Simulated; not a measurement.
# What PBE and CCSD(T) cost for Na2Sb

Na2Sb has 3 atoms, and is taken here with a charge of +1 and with spin multiplicity 1. A run at the CCSD(T)/def2-TZVPP level (114 basis functions) finished in 7.5 s, on 4 threads of an Arm Neoverse V1, building on an earlier run.

Neighbour distances: Na–Sb 2.87 Å, Na–Na 4.14 Å. Single points, computed with an electronic-structure code. Settings: core potential. Each one ran with 4 threads of an Arm Neoverse V1.

| Method | Basis | Energy (hartree) | Correlation energy (hartree) | HOMO–LUMO gap (eV) | Wall time | Notes |
| --- | --- | --- | --- | --- | --- | --- |
| PBE-D4 | def2-TZVP (114 functions) | −564.40658 | – | – | 1.1 s | no search from other starts; started from an earlier run |
| r²SCAN-D4 | def2-TZVP (114 functions) | −564.67116 | – | 0.20 | 2.1 s | no search from other starts; started from an earlier run |
| PBE0-D4 | def2-TZVP (114 functions) | −564.44840 | – | 1.68 | 1.5 s |  |
| CCSD(T) | def2-TZVPP (114 functions) | −563.48615 | −0.67391 | – | 7.5 s | 6 frozen orbitals; no search from other starts; started from an earlier run |

No ratio to PBE-D4/def2-TZVP is drawn for r²SCAN-D4/def2-TZVP, PBE0-D4/def2-TZVP or CCSD(T)/def2-TZVPP, because of different settings or a start from an earlier run.

The CCSD(T)/def2-TZVPP run was launched with `dft run in.yaml --threads 4 --pin off --events-out ev --progress --plain --max-ram 3916MiB`.

Times are wall-clock times, each measured once on a host shared with other jobs, which makes it rough. The program was a development build of December 2026, and later builds may differ in speed. Unless noted, its times include a search for a lower state from other starts. The results hold for the settings shown, and need not be converged.
